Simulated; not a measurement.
# How long does CCSD(T) take for CFSSe?

CFSSe (SMILES [F-].[S+]#C[Se-]) has 4 atoms, and is taken here with a charge of −1 and with spin multiplicity 1. A run at the CCSD(T)/def2-SVPD level (111 basis functions) finished in 14 s, on 2 threads of an Arm Neoverse V1. Every run below took under a minute.

Neighbour distances: C–Se 1.76 Å, C–S 1.62 Å. No bond of normal length joins CSSe and F, which come within 2.29 Å. Single points, run with an electronic-structure code. Each run used 2 threads of an Arm Neoverse V1.

| Method | Basis | Energy (hartree) | Correlation energy (hartree) | HOMO–LUMO gap (eV) | Wall time | Notes |
| --- | --- | --- | --- | --- | --- | --- |
| PBE0 | def2-TZVPD (180 functions) | −2937.23786 | – | 4.60 | 4.8 s | also forces |
| MP2 | def2-TZVPPD (185 functions) | −2935.62663 | −0.89772 | – | 4.5 s | 16 frozen orbitals |
| CCSD(T) | def2-SVPD (111 functions) | −2934.92660 | −0.78590 | – | 14 s | 16 frozen orbitals |

No ratio to PBE0/def2-TZVPD is drawn for MP2/def2-TZVPPD or CCSD(T)/def2-SVPD, since the runs differ in settings.

The CCSD(T)/def2-SVPD run was launched with `dft run input.yaml --threads 2 --pin off --max-ram 4350MiB --events-out events.jsonl --progress --plain --runs-dir runs`.

Each time is the wall time of a single run on a shared host, where other jobs can slow it. The program was a development build of December 2026, and later builds may differ in speed. Unless noted, its times include a search for a lower state from other starts. The results hold for the settings shown, and need not be converged.
